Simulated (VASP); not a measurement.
# WB5: results and run times by method

The system is a crystal of composition WB5. A run at the r²SCAN level (6 atoms, 12×12×6 k mesh) finished in 11 min in VASP, with 1 MPI rank on an AMD EPYC (Zen 5).

Cell: 6 atoms, space group P6/mmm, edges of 2.922, 2.922 and 6.517 Å, angles of 90°, 90° and 120°, 8.03 Å³ per atom. Single points with forces, stress and fields on a grid, computed with VASP 6.6.1. Settings: a 12×12×6 k mesh.
- PBE (plane waves to 520 eV with PAW (B, W_sv); no spin polarisation): 58 s with 1 MPI rank on an Intel Xeon Platinum 8375C (Ice Lake); no gap, pressure 0.3 GPa, largest force 0.018 eV/Å
- r²SCAN (plane waves to 550 eV with PAW (B, W_sv); spin-polarised; also populations): 11 min with 1 MPI rank on an AMD EPYC (Zen 5); no gap, pressure −1.4 GPa, largest force 0.072 eV/Å

No ratio is drawn from the two times, since the runs differ in hardware and settings. The time of r²SCAN includes a first step with PBE, which took 2.8 min.

Each step of the r²SCAN run was launched with `mpirun -np 1 vasp_std > vasp.out`.

Each time is the wall time of a single run on a shared host, where other jobs can slow it. Results belong to these settings; their convergence is not shown here.
